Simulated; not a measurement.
How long does PBE0-DH take for ZnAlSiH3O?

ZnAlSiH3O has 7 atoms, and is taken here as neutral and with spin multiplicity 3, which need not be its ground state. A run at the PBE0-DH/x2c-TZVPPall level (221 basis functions) took 51 s, on 2 threads of an Intel Xeon 6975P-C (Granite Rapids).

Neighbour distances include: Zn–Si 2.38 Å, Zn–Al 2.66 Å, Zn–O 1.88 Å, Al–Si 2.51 Å. Single point with forces, computed with an electronic-structure code. Settings: x2c-TZVPPall (221 functions); unrestricted. PBE0-DH (16 frozen orbitals) took 51 s on 2 threads of an Intel Xeon 6975P-C (Granite Rapids). Result: energy −2405.27727 hartree.

Another geometry was used too. Neighbour distances include: Zn–Si 2.43 Å, Zn–Al 2.72 Å, Zn–O 1.57 Å, Al–Si 2.54 Å. No bond of normal length joins ZnAlSiH2O and H, which come within 2.03 Å. The geometry need not be a minimum. Single point with forces, computed with an electronic-structure code. Settings: def2-TZVPP (221 functions); unrestricted. RPBE-D4 took 15 s on 2 threads of an Intel Xeon 6975P-C (Granite Rapids). Result: energy −2388.15015 hartree, dipole 1.60 D.

The PBE0-DH/x2c-TZVPPall run was launched with:
    dft run in.yaml --threads 2 --pin off --events-out ev --progress --plain --max-ram 4352MiB

Times are wall-clock times, each measured once on a shared host, where other jobs can slow it. The times of the program are those of a development build of December 2026. Unless noted, its times include a search for a lower state from other starts. Results belong to these settings; their convergence is not shown here.
